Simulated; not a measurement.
# The cost of calculations on TiH4

TiH4 has 5 atoms, and is taken here with a charge of +1 and with spin multiplicity 2. A run at the PBE0-D4/def2-TZVP level (69 basis functions) took 1.9 s, on 4 threads of an Arm Neoverse V1, building on an earlier run. Every run below took under ten seconds.

Neighbour distances: Ti–H 1.67 to 2.12 Å, H–H 0.77 Å. Single points, run with an electronic-structure code. Settings: def2-TZVP (69 functions); unrestricted; no search from other starts; started from an earlier run. Each one ran with 4 threads of an Arm Neoverse V1.

| Method | Energy (hartree) | Wall time |
| --- | --- | --- |
| PBE-D4 | −851.22705 | 1.1 s |
| PBE0-D4 | −851.25244 | 1.9 s |

No cost ratio is given, because of a start from an earlier run.

The PBE0-D4 run was launched with `dft run in.yaml --threads 4 --pin off --events-out ev --progress --plain --max-ram 3916MiB`.

Each time is the wall time of a single run on a shared host, where other jobs can slow it. The times of the program are those of a development build of December 2026. The results hold for the settings shown, and need not be converged.
